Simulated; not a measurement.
# What HF and r²SCAN cost for C5H7BO

C5H7BO (SMILES CC1=C(O)C=CB1) has 14 atoms, and is taken here as neutral and with spin multiplicity 1. A run at the r²SCAN-D4/def2-SVP level (133 basis functions) finished in 1.8 s, on 2 threads of an Intel Xeon 6975P-C (Granite Rapids).

Neighbour distances include: C–O 1.34 Å, C–C 1.33 to 1.50 Å, B–C 1.54 to 1.59 Å, O–H 0.97 Å. Single points, computed with an electronic-structure code. Hardware for each run: 2 threads of an Intel Xeon 6975P-C (Granite Rapids).

| Method | Basis | Energy (hartree) | HOMO–LUMO gap (eV) | Wall time | Notes |
| --- | --- | --- | --- | --- | --- |
| r²SCAN-D4 | def2-SVP (133 functions) | −294.37287 | 1.81 | 1.8 s | no search from other starts |
| HF | STO-3G (42 functions) | −289.25024 | – | 0.26 s |  |

No ratio is drawn from the two times, since the runs differ in settings.

The r²SCAN-D4/def2-SVP run was launched with `dft run input.yaml --threads 2 --pin off --max-ram 5220MiB --events-out events.jsonl --progress --plain --runs-dir runs`.

Times are wall-clock times, each measured once on a host shared with other jobs, which makes it rough. The times of the program are those of a development build of December 2026. Unless noted, its times include a search for a lower state from other starts. The results hold for the settings shown, and need not be converged.
